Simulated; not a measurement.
# What HF and r²SCAN cost for CH7KN2Si

CH7KN2Si has 12 atoms, and is taken here as neutral and with spin multiplicity 1. A run at the r²SCAN-D4/def2-SVP level (119 basis functions) needed 3.6 s, on 2 threads of an Intel Xeon at 2.7 GHz. Every run below took under ten seconds.

Neighbour distances include: K–Si 3.39 Å, K–N 2.38 Å, K–C 3.21 Å, Si–N 1.68 to 1.75 Å. Single points, computed with an electronic-structure code. Hardware for each run: 2 threads of an Intel Xeon at 2.7 GHz.

| Method | Basis | Energy (hartree) | Wall time | Notes |
| --- | --- | --- | --- | --- |
| r²SCAN-D4 | def2-SVP (119 functions) | −1040.87048 | 3.6 s | no search from other starts |
| HF | STO-3G (44 functions) | −1027.65063 | 0.47 s |  |

No cost ratio is given, since the runs differ in settings.

The r²SCAN-D4/def2-SVP run was launched with `dft run input.yaml --threads 2 --pin off --max-ram 4350MiB --events-out events.jsonl --progress --plain --runs-dir runs`.

Times are wall-clock times, each measured once on a shared host, where other jobs can slow it. The program was a development build of December 2026, and later builds may differ in speed. Unless noted, its times include a search for a lower state from other starts. Results belong to these settings; their convergence is not shown here.
